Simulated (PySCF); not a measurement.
# Timings for C5H9: M06-2X and HSE06

C5H9 (SMILES C=[C]CCC) has 14 atoms, and is taken here as neutral and with spin multiplicity 2. A run at the HSE06/def2-TZVP level (209 basis functions) needed 23 s in PySCF, on 1 thread of an AMD EPYC 9R45 (Zen 5). Every run below took under a minute.

Neighbour distances: C–C 1.29 to 1.53 Å, C–H 1.08 to 1.10 Å. Single points, run with PySCF 2.14.0 (with in-house routines). Settings: def2-TZVP (209 functions); unrestricted; density fitting. Each one ran with 1 thread of an AMD EPYC 9R45 (Zen 5).
- HSE06: 23 s; energy −195.69288 hartree, dipole 0.92 D
- M06-2X: 27 s; energy −195.81846 hartree, dipole 0.90 D

No ratio is drawn from the two times, since the runs differ in settings.

Each time is the wall time of a single run on a host shared with other jobs, which makes it rough. Results belong to these settings; their convergence is not shown here.
